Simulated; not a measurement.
# CH4NOS at 2 levels of theory: results, times and hardware

CH4NOS (SMILES NCO[S-]) has 8 atoms, and is taken here with a charge of −1 and with spin multiplicity 1. A run at the r²SCAN-D4/def2-SVPD level (122 basis functions) needed 2.0 s, on 2 threads of an Arm Neoverse V1. Every run below took under ten seconds.

Neighbour distances include: S–O 1.76 Å, C–O 1.37 Å, C–N 1.46 Å, N–H 1.02 Å. Single points, computed with an electronic-structure code. Each one ran with 2 threads of an Arm Neoverse V1.

| Method | Basis | Energy (hartree) | Wall time | Notes |
| --- | --- | --- | --- | --- |
| r²SCAN-D4 | def2-SVPD (122 functions) | −568.32793 | 2.0 s | no search from other starts |
| HF | STO-3G (28 functions) | −560.26105 | 0.10 s |  |

No cost ratio is given, since the runs differ in settings.

The r²SCAN-D4/def2-SVPD run was launched with `dft run input.yaml --threads 2 --pin off --max-ram 4350MiB --events-out events.jsonl --progress --plain --runs-dir runs`.

Times are wall-clock times, each measured once on a host shared with other jobs, which makes it rough. The times of the program are those of a development build of December 2026. Unless noted, its times include a search for a lower state from other starts. The results hold for the settings shown, and need not be converged.
